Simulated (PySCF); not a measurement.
What KT2 and B3LYP cost for CH6F2O3Si3

CH6F2O3Si3 (SMILES C[SiH]1O[SiH2]O[Si](F)(F)O1) has 15 atoms, and is taken here as neutral and with spin multiplicity 1. A run at the B3LYP/def2-SVP level (168 basis functions) needed 9.8 s in PySCF, on 1 thread of an Arm Neoverse V2. Every run below took under a minute.

Neighbour distances include: Si–F 1.59 Å, Si–O 1.59 to 1.64 Å, Si–C 1.89 Å, Si–H 1.45 to 1.46 Å. Single point, run with PySCF 2.14.0 (with in-house routines). Settings: def2-SVP (168 functions); density fitting; continuum solvent, chloroform. B3LYP took 9.8 s on 1 thread of an Arm Neoverse V2. Result: energy −1335.38466 hartree, HOMO–LUMO gap 9.04 eV, dipole 3.32 D.

The geometry is the same as above. NMR calculation with field gradients and fields on a grid, computed with PySCF 2.14.0 (with in-house routines). Settings: pcSseg-1 (204 functions); density fitting; continuum solvent, chloroform. KT2 took 30 s on 1 thread of an Arm Neoverse V2. Result: mean C shielding 182.9 ppm, mean H shielding 28.67 ppm, HOMO–LUMO gap 6.78 eV.

Each time is the wall time of a single run on a shared host, where other jobs can slow it. The results hold for the settings shown, and need not be converged.
